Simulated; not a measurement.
Timings for HTe: LDA, CCSD(T) and more

HTe (SMILES [TeH-]) has 2 atoms, and is taken here with a charge of −1 and with spin multiplicity 1. A run at the CCSD(T)/def2-QZVPPD level (124 basis functions) needed 4.7 s, on 2 threads of an AMD EPYC 7R13 (Zen 3). Every run below took under ten seconds.

Neighbour distances: Te–H 1.67 Å. Single points, run with an electronic-structure code. Settings: core potential. Each one ran with 2 threads of an AMD EPYC 7R13 (Zen 3).

Method      Basis                        Energy (hartree)  Correlation energy (hartree)  HOMO–LUMO gap (eV)  Wall time  Notes
LDA         def2-TZVPPD (76 functions)   −268.27576        –                             2.98                0.66 s
revPBE-D4   def2-TZVPPD (76 functions)   −268.72288        –                             2.71                0.45 s
B97M-V      def2-TZVPPD (76 functions)   −268.66284        –                             2.93                2.3 s
r²SCAN-D4   def2-TZVPPD (76 functions)   −268.77894        –                             3.43                1.3 s      also forces
HSE06-D4    def2-TZVPPD (76 functions)   −268.68313        –                             3.41                1.2 s
PBE0-D4     def2-TZVPPD (76 functions)   −268.68527        –                             4.01                0.91 s
r²SCAN0-D4  def2-TZVPPD (76 functions)   −268.75229        –                             4.40                1.8 s
PBE-QIDH    def2-TZVPPD (76 functions)   −268.52173        –                             –                   1.3 s      4 frozen orbitals
RPA@PBE     def2-TZVPPD (76 functions)   −268.23338        −0.62359                      –                   1.3 s      4 frozen orbitals
CCSD(T)     def2-TZVPPD (76 functions)   −268.09396        −0.47200                      –                   1.9 s      4 frozen orbitals
CCSD(T)     def2-QZVPPD (124 functions)  −268.24039        −0.61717                      –                   4.7 s      4 frozen orbitals

No ratio to LDA/def2-TZVPPD is drawn for the higher levels, because of different settings or a very short run. The highest filled level lies above zero in at least one run, where the extra charge is then held only by the finite basis. A busy host probably lengthened the run of B97M-V/def2-TZVPPD.

The CCSD(T)/def2-QZVPPD run was launched with:
    dft run in.yaml --threads 2 --pin off --events-out ev --progress --plain --max-ram 32768MiB --backend cpu

Each time is the wall time of a single run on a host shared with other jobs, which makes it rough. The times of the program are those of a development build of December 2026. Unless noted, its times include a search for a lower state from other starts. The results hold for the settings shown, and need not be converged.
